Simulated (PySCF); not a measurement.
# C6H11NS at 2 levels of theory: results, times and hardware

C6H11NS (SMILES C=CCC(=S)N(C)C) has 19 atoms, and is taken here as neutral and with spin multiplicity 1. A TDDFT calculation at the PBE0/def2-SVPD level (255 basis functions) finished in 89 s in PySCF, on 1 thread of an Arm Neoverse N1. Every run below took under five minutes.

Neighbour distances: C–S 1.65 Å, C–N 1.34 to 1.44 Å, C–C 1.32 to 1.51 Å, C–H 1.08 to 1.09 Å. TDDFT calculations with polarisability, run with PySCF 2.14.0 (with in-house routines). Settings: density fitting. Each one ran with 1 thread of an Arm Neoverse N1.
- PW91 (def2-SVP, 171 functions; 6 singlets and 5 triplets; Tamm–Dancoff; also fields on a grid): 67 s; lowest singlet excitation 3.09 eV, HOMO–LUMO gap 2.95 eV
- PBE0 (def2-SVPD, 255 functions; 6 singlets and 2 triplets): 89 s; lowest singlet excitation 3.40 eV, HOMO–LUMO gap 5.01 eV

No ratio is drawn from the two times, since the runs differ in settings.

Each time is the wall time of a single run on a host shared with other jobs, which makes it rough. The results hold for the settings shown, and need not be converged.
